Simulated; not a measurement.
# What PBE and r²SCAN cost for Nb3C5

The system is a crystal of composition Nb3C5. A run at the r²SCAN level (16 atoms, 8×8×4 k mesh) finished in 2.4 min, on 1 thread of an Arm Neoverse V2. Every run below took under five minutes.

Starting cell: 16 atoms, space group Cmcm, edges of 5.562, 5.562 and 10.440 Å, angles of 90°, 90° and 138.4°, 13.40 Å³ per atom. Relaxation of cell and atoms, run with an electronic-structure code. Settings: plane waves to 420 eV with PAW; a 4×4×2 k mesh; no spin polarisation. PBE took 4.7 min on 1 thread of an Arm Neoverse V2. Result: relaxed volume 13.82 Å³/atom, no gap.

Another cell: 16 atoms, space group Cmcm, edges of 5.808, 5.808 and 9.765 Å, angles of 90°, 90° and 137.4°, 13.94 Å³ per atom. Single point with forces and stress, computed with an electronic-structure code. Settings: plane waves to 500 eV with PAW; an 8×8×4 k mesh; no spin polarisation. r²SCAN took 2.4 min on 1 thread of an Arm Neoverse V2. Result: no gap, pressure −1.3 GPa, largest force 0.504 eV/Å.

The forces show that the atoms are well away from equilibrium.

The r²SCAN run was launched with `dft run input.yaml --threads 1 --pin off --max-ram 2560MiB --backend cpu --events-out ev --progress --plain --runs-dir out`.

Each time is the wall time of a single run on a shared host, where other jobs can slow it. The program was a development build of December 2026, and later builds may differ in speed. The results hold for the settings shown, and need not be converged.
